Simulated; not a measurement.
# C3H7ClO: results and run times by method

The system is C3H7ClO in a periodic box. A run at the HSE06-D3(BJ) level (12 atoms, 1×1×1 k mesh) finished in 5.1 s, on one NVIDIA H100 GPU and 2 threads of an AMD EPYC 7R13 (Zen 3). Every run below took under a minute.

Cell: 12 atoms, edges of 15.189, 15.689 and 16.189 Å, angles of 90°. Single points, run with an electronic-structure code. Settings: a 1×1×1 k mesh; no spin polarisation. Hardware for each run: one NVIDIA H100 GPU and 2 threads of an AMD EPYC 7R13 (Zen 3).

| Method | Basis | Gap (eV) | Largest force (eV/Å) | Wall time | Notes |
| --- | --- | --- | --- | --- | --- |
| PBE | PAW, 420 eV | 5.59 | 0.035 | 2.2 s | also forces |
| revPBE-D3(BJ) | PAW, 420 eV | 5.55 | 0.241 | 2.6 s | also forces |
| r²SCAN | PAW, 500 eV | 6.34 | 0.463 | 5.0 s | also forces |
| HSE06-D3(BJ) | PAW, 420 eV | 7.08 | – | 5.1 s |  |

No ratio to PBE is drawn for r²SCAN or HSE06-D3(BJ), since the runs differ in settings. From PBE to HSE06-D3(BJ) the gap goes from 5.59 to 7.08 eV.

The starting cell is the same as above. Relaxations of the atoms, run with an electronic-structure code. Settings: a 1×1×1 k mesh; no spin polarisation. Hardware for each run: one NVIDIA H100 GPU and 2 threads of an AMD EPYC 7R13 (Zen 3).

| Method | Basis | Gap (eV) | Wall time |
| --- | --- | --- | --- |
| RPBE | PAW, 420 eV | 5.49 | 5.8 s |
| r²SCAN+rVV10 | PAW, 500 eV | 6.37 | 40 s |

No cost ratio is given, since the runs differ in settings.

Each time is the wall time of a single run on a host shared with other jobs, which makes it rough. Other jobs may have used the GPU too. The times of the program are those of a development build of December 2026. Gaps lie between the cell's highest filled and lowest empty level on the k mesh. Results belong to these settings; their convergence is not shown here.
